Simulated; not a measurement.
# Timings for Si2PH9: PBE and B3LYP

Si2PH9 has 12 atoms, and is taken here as neutral and with spin multiplicity 1. A geometry optimisation at the B3LYP-D4/6-31G* level (75 basis functions) finished in 64 s, on 1 thread of an AMD EPYC 7R43 (Zen 3). Every run below took under five minutes.

Neighbour distances at the start: Si–P 2.21 Å, P–H 1.42 Å, Si–H 1.47 to 1.49 Å. No bond of normal length joins SiPH5 and SiH4, which come within 2.20 Å. Geometry optimisation, computed with an electronic-structure code. Settings: 6-31G* (75 functions). B3LYP-D4 took 64 s on 1 thread of an AMD EPYC 7R43 (Zen 3). Result: energy −925.74078 hartree, dipole 0.93 D.

Neighbour distances at the start: Si–P 2.21 Å, P–H 1.44 Å, Si–H 1.48 to 1.51 Å. No bond of normal length joins SiPH5 and SiH4, which come within 2.13 Å. Geometry optimisation, computed with an electronic-structure code. Settings: def2-SVP (99 functions). PBE-D4 took 10 s on 2 threads of an Arm Neoverse V1. Result: energy −924.93944 hartree, dipole 0.79 D.

The B3LYP-D4/6-31G* run was launched with `dft run input.yaml --threads 1 --pin off --max-ram 2048MiB --backend cpu --events-out ev --progress --plain --runs-dir out`.

Times are wall-clock times, each measured once on a shared host, where other jobs can slow it. The program was a development build of December 2026, and later builds may differ in speed. Unless noted, its times include a search for a lower state from other starts. The results hold for the settings shown, and need not be converged.
